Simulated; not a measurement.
# The cost of calculations on Ga13Sb11F6

Ga13Sb11F6 has 30 atoms, and is taken here with a charge of +1 and with spin multiplicity 2. A run at the PBE0-D4/def2-SVP level (786 basis functions) finished in 19 s, on one NVIDIA H100 GPU and 11 threads of an AMD EPYC 7R13 (Zen 3). Every run below took under a minute.

Neighbour distances: Sb–Sb 2.88 Å, Ga–Sb 2.55 to 3.15 Å, Ga–Ga 2.90 to 3.05 Å, Ga–F 1.78 to 2.03 Å. Single points, run with an electronic-structure code. Settings: def2-SVP (786 functions); unrestricted; no search from other starts; density fitting; core potential. Each run used one NVIDIA H100 GPU and 11 threads of an AMD EPYC 7R13 (Zen 3).

| Method | Energy (hartree) | Wall time | Notes |
| --- | --- | --- | --- |
| PBE-D4 | −28258.13455 | 6.5 s | started from an earlier run |
| B97M-V | −28257.19737 | 12 s | started from an earlier run |
| PBE0-D4 | −28258.70002 | 19 s |  |

No ratio to PBE-D4 is drawn for B97M-V or PBE0-D4, because of different settings or a start from an earlier run.

The PBE0-D4 run was launched with `dft run in.yaml --threads 11 --pin off --events-out ev --progress --plain --max-ram 110592MiB --backend cuda --devices 0, --max-vram 75GiB`.

Each time is the wall time of a single run on a shared host, where other jobs can slow it. The times of the program are those of a development build of December 2026. Results belong to these settings; their convergence is not shown here.
